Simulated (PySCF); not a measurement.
# How long does CCSD(T) take for Si2NH5F4?

Si2NH5F4 has 12 atoms, and is taken here as neutral and with spin multiplicity 1. A run at the CCSD(T)/def2-SVP level (131 basis functions) took 1.9 min in PySCF, on 2 threads of an Intel Xeon 6975P-C (Granite Rapids). Every run below took under five minutes.

Neighbour distances: Si–F 1.57 to 2.04 Å, Si–N 1.78 to 1.80 Å, Si–H 1.48 Å, N–H 1.02 Å. No bond of normal length joins Si2NH4F4 and H, which come within 1.14 Å. The geometry comes from a search for a transition state. Single points, computed with PySCF 2.14.0. Settings: density fitting. Each one ran with 2 threads of an Intel Xeon 6975P-C (Granite Rapids).

| Method | Basis | Energy (hartree) | Correlation energy (hartree) | HOMO–LUMO gap (eV) | Dipole (D) | Wall time | Notes |
| --- | --- | --- | --- | --- | --- | --- | --- |
| PBE-D4 | def2-TZVPP (309 functions) | −1035.85239 | – | 6.51 | 4.29 | 24 s |  |
| SVWN5 | def2-TZVPP (309 functions) | −1031.31034 | – | 6.42 | 4.40 | 17 s |  |
| r²SCAN-D4 | def2-TZVPP (309 functions) | −1036.35921 | – | 7.31 | 4.38 | 48 s |  |
| B3LYP-D4 | def2-TZVPP (309 functions) | −1036.65442 | – | 8.40 | 4.49 | 22 s |  |
| PBE0-D4 | def2-TZVPP (309 functions) | −1035.91169 | – | 8.89 | 4.49 | 24 s |  |
| ωB97M-V | def2-TZVPP (309 functions) | −1036.43985 | – | 12.80 | 4.47 | 1.8 min |  |
| B2PLYP | def2-TZVPP (309 functions) | −1036.10789 | – | – | – | 23 s | 15 frozen orbitals |
| MP2 | def2-TZVPP (309 functions) | −1034.93888 | −1.48452 | – | – | 5.7 s | 15 frozen orbitals |
| CCSD(T) | def2-SVP (131 functions) | −1033.83338 | −1.18747 | – | – | 1.9 min | 15 frozen orbitals |

With matching settings and hardware, ωB97M-V/def2-TZVPP took about 4.5 times as long as PBE-D4/def2-TZVPP, B2PLYP/def2-TZVPP about as long and MP2/def2-TZVPP about 0.24 times. A ratio under one can come from fewer iterations or a quieter host. No ratio to PBE-D4/def2-TZVPP is drawn for CCSD(T)/def2-SVP, since the runs differ in settings.

The CCSD(T)/def2-SVP run was launched with `python input.py`.

Each time is the wall time of a single run on a host shared with other jobs, which makes it rough. The results hold for the settings shown, and need not be converged.
